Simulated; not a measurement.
# Sc2OsNi: results and run times by method

The system is a crystal of composition Sc2OsNi. A relaxation of cell and atoms at the r²SCAN level (4 atoms, 12×12×12 k mesh) finished in 3.0 min, on 1 thread of an Arm Neoverse N1. Every run below took under five minutes.

Starting cell: 4 atoms, space group Fm-3m, edges of 4.499 Å, angles of 60°, 16.10 Å³ per atom. Relaxations of cell and atoms, computed with an electronic-structure code. Settings: a 12×12×12 k mesh; no spin polarisation.
- PBE (plane waves to 420 eV with PAW): 41 s on 1 thread of an Arm Neoverse V1; relaxed volume 16.29 Å³/atom, no gap
- r²SCAN (plane waves to 500 eV with PAW): 3.0 min on 1 thread of an Arm Neoverse N1; relaxed volume 16.02 Å³/atom, no gap

No ratio is drawn from the two times, since the runs differ in hardware and settings.

The r²SCAN run was launched with `dft run input.yaml --threads 1 --pin off --max-ram 2560MiB --backend cpu --events-out ev --progress --plain --runs-dir out`.

Each time is the wall time of a single run on a shared host, where other jobs can slow it. The program was a development build of December 2026, and later builds may differ in speed. The results hold for the settings shown, and need not be converged.
